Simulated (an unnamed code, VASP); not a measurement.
# KMg6Ti: results and run times by method

The system is a crystal of composition KMg6Ti. A run at the r²SCAN-D4 level (8 atoms, 5×5×5 k mesh) finished in 69 s in the unnamed code, on 4 threads of an Arm Neoverse V1.

Cell: 8 atoms, space group Amm2, edges of 5.281, 6.547 and 6.547 Å, angles of 61°, 90° and 90°, 24.76 Å³ per atom. Single point with forces, stress and fields on a grid, run with VASP 6.6.1. Settings: plane waves to 500 eV with PAW (K_pv, Mg, Ti); a 5×5×5 k mesh; no spin polarisation; PBE. Result: no gap, pressure −0.5 GPa, largest force 0.086 eV/Å.

Another cell: 8 atoms, edges of 5.423, 6.554 and 6.418 Å, angles of 60.3°, 91° and 91.1°, 24.76 Å³ per atom. Single point with forces, stress, Bader charges and populations, computed with the unnamed code. Settings: plane waves to 500 eV with PAW; a 5×5×5 k mesh; no spin polarisation. r²SCAN-D4 took 69 s on 4 threads of an Arm Neoverse V1. Result: no gap, pressure −1.1 GPa, largest force 0.191 eV/Å.

The r²SCAN-D4 run was launched with `dft run input.yaml --threads 4 --pin off --max-ram 11264MiB --backend cpu --events-out ev --progress --plain --runs-dir out`.

Each time is the wall time of a single run on a shared host, where other jobs can slow it. The times of the unnamed code are those of a development build of December 2026. Results belong to these settings; their convergence is not shown here.
